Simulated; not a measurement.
# The cost of calculations on Cs3Ge3Br9

Cs3Ge3Br9 has 15 atoms, and is taken here as neutral and with spin multiplicity 1. A run at the RPA@PBE/def2-SVP level (456 basis functions) took 11 s, on one NVIDIA H100 GPU and 2 threads of an AMD EPYC 7R13 (Zen 3), building on an earlier run. Every run below took under a minute.

Neighbour distances: Cs–Br 3.52 to 3.70 Å, Cs–Ge 4.27 to 4.37 Å, Ge–Br 2.49 to 2.60 Å. Single points, computed with an electronic-structure code. Settings: no search from other starts; core potential; started from an earlier run. Each run used one NVIDIA H100 GPU and 2 threads of an AMD EPYC 7R13 (Zen 3).

| Method | Basis | Energy (hartree) | Correlation energy (hartree) | HOMO–LUMO gap (eV) | Dipole (D) | Wall time | Notes |
| --- | --- | --- | --- | --- | --- | --- | --- |
| LDA | def2-TZVP (663 functions) | −29417.99805 | – | 3.30 | – | 4.9 s | density fitting |
| PBE-D4 | def2-TZVP (663 functions) | −29455.28752 | – | 3.38 | 11.26 | 8.0 s | density fitting; also forces |
| r²SCAN-D4 | def2-TZVP (663 functions) | −29459.53346 | – | 3.75 | – | 8.0 s | density fitting |
| PBE0-D4 | def2-TZVP (663 functions) | −29456.21272 | – | 4.98 | – | 9.0 s | density fitting |
| MP2 | def2-SVP (456 functions) | −29437.41070 | −2.88624 | – | – | 9.5 s | 108 frozen orbitals |
| RPA@PBE | def2-SVP (456 functions) | −29438.43708 | −4.09527 | – | – | 11 s | 108 frozen orbitals |

No ratio to PBE-D4/def2-TZVP is drawn for the higher levels, since the runs differ in settings.

The RPA@PBE/def2-SVP run was launched with `dft run in.yaml --threads 2 --pin off --events-out ev --progress --plain --max-ram 32768MiB --backend cuda --devices 0, --max-vram 18GiB`.

Each time is the wall time of a single run on a host shared with other jobs, which makes it rough. Other jobs may have used the GPU too. The program was a development build of December 2026, and later builds may differ in speed. Results belong to these settings; their convergence is not shown here.
